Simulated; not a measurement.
# Timings for Sn2SiH3: HF and r²SCAN

Sn2SiH3 (SMILES [SiH2]=[Sn]=[SnH]) has 6 atoms, and is taken here as neutral and with spin multiplicity 2. A run at the r²SCAN-D4/def2-SVP level (85 basis functions) took 8.1 s, on 1 thread of an Intel Xeon Platinum 8259CL (Cascade Lake).

Neighbour distances: Sn–Sn 2.88 Å, Sn–Si 2.47 Å, Sn–H 1.80 Å, Si–H 1.47 to 1.48 Å. Single points, computed with an electronic-structure code. Settings: unrestricted. Hardware for each run: 1 thread of an Intel Xeon Platinum 8259CL (Cascade Lake).
- r²SCAN-D4 (def2-SVP, 85 functions; no search from other starts; core potential): 8.1 s; energy −719.88905 hartree
- HF (STO-3G, 66 functions): 17 s; energy −12213.82702 hartree

No cost ratio is given, since the runs differ in settings. ⟨S²⟩ of the unrestricted determinant reaches 1.44, against 0.75 for a pure spin state.

The r²SCAN-D4/def2-SVP run was launched with `dft run input.yaml --threads 1 --pin off --max-ram 2610MiB --events-out events.jsonl --progress --plain --runs-dir runs`.

Each time is the wall time of a single run on a shared host, where other jobs can slow it. The program was a development build of December 2026, and later builds may differ in speed. Unless noted, its times include a search for a lower state from other starts. The results hold for the settings shown, and need not be converged.
